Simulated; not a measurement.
How long does r²SCAN take for C2H5ClFGa?

C2H5ClFGa (SMILES [CH3][GaH-]1[Cl+][CH]1F) has 10 atoms, and is taken here as neutral and with spin multiplicity 1. A run at the r²SCAN-D4/def2-SVP level (117 basis functions) needed 6.0 s, on 2 threads of an Intel Xeon at 2.5 GHz (Skylake/Cascade Lake). Every run below took under ten seconds.

Neighbour distances include: Ga–Cl 2.37 Å, Ga–C 2.02 to 2.04 Å, C–Cl 1.85 Å, C–F 1.38 Å. Single points, computed with an electronic-structure code. Each one ran with 2 threads of an Intel Xeon at 2.5 GHz (Skylake/Cascade Lake).

Method     Basis                     Energy (hartree)  HOMO–LUMO gap (eV)  Wall time  Notes
r²SCAN-D4  def2-SVP (117 functions)  −2563.42945       5.81                6.0 s      no search from other starts
HF         STO-3G (47 functions)     −2531.19620       –                   2.2 s

No ratio is drawn from the two times, since the runs differ in settings.

The r²SCAN-D4/def2-SVP run was launched with:
    dft run input.yaml --threads 2 --pin off --max-ram 5220MiB --events-out events.jsonl --progress --plain --runs-dir runs

Each time is the wall time of a single run on a shared host, where other jobs can slow it. The times of the program are those of a development build of December 2026. Unless noted, its times include a search for a lower state from other starts. The results hold for the settings shown, and need not be converged.
